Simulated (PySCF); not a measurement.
# The cost of calculations on C5H9N

C5H9N (SMILES C1=CCNCC1) has 15 atoms, and is taken here as neutral and with spin multiplicity 3, which need not be its ground state. A run at the B2PLYP/6-31G* level (102 basis functions) took 66 s in PySCF, on 1 thread of an Intel Xeon 6975P-C (Granite Rapids). Every run below took under five minutes.

Neighbour distances: C–N 1.45 Å, C–C 1.32 to 1.53 Å, N–H 1.02 Å, C–H 1.08 to 1.10 Å. Single points, computed with PySCF 2.14.0. Settings: unrestricted. Each run used 1 thread of an Intel Xeon 6975P-C (Granite Rapids).

| Method | Basis | Energy (hartree) | Dipole (D) | Wall time | Notes |
| --- | --- | --- | --- | --- | --- |
| PBE | 6-31G* (102 functions) | −250.15913 | 0.75 | 49 s |  |
| SVWN5 | 6-31G* (102 functions) | −248.20230 | 0.76 | 32 s |  |
| TPSS | 6-31G* (102 functions) | −250.54352 | 0.85 | 1.7 min |  |
| r²SCAN | 6-31G* (102 functions) | −250.34916 | 1.02 | 1.8 min |  |
| HF | 3-21G (72 functions) | −247.47672 | 1.42 | 3.6 s |  |
| B3LYP | 6-31G* (102 functions) | −250.49917 | 1.01 | 62 s |  |
| PBE0 | 6-31G* (102 functions) | −250.20429 | 1.08 | 65 s |  |
| ωB97X | 6-31G* (102 functions) | −250.43642 | 1.12 | 1.7 min |  |
| B2PLYP | 6-31G* (102 functions) | −250.19036 | – | 66 s | 6 frozen orbitals |

With matching settings and hardware, r²SCAN/6-31G* took about 2.2 times as long as PBE/6-31G*, PBE0/6-31G* about 1.3 times and B2PLYP/6-31G* about 1.3 times.

The B2PLYP/6-31G* run was launched with `OMP_NUM_THREADS=1 python run.py`.

Each time is the wall time of a single run on a host shared with other jobs, which makes it rough. Results belong to these settings; their convergence is not shown here.
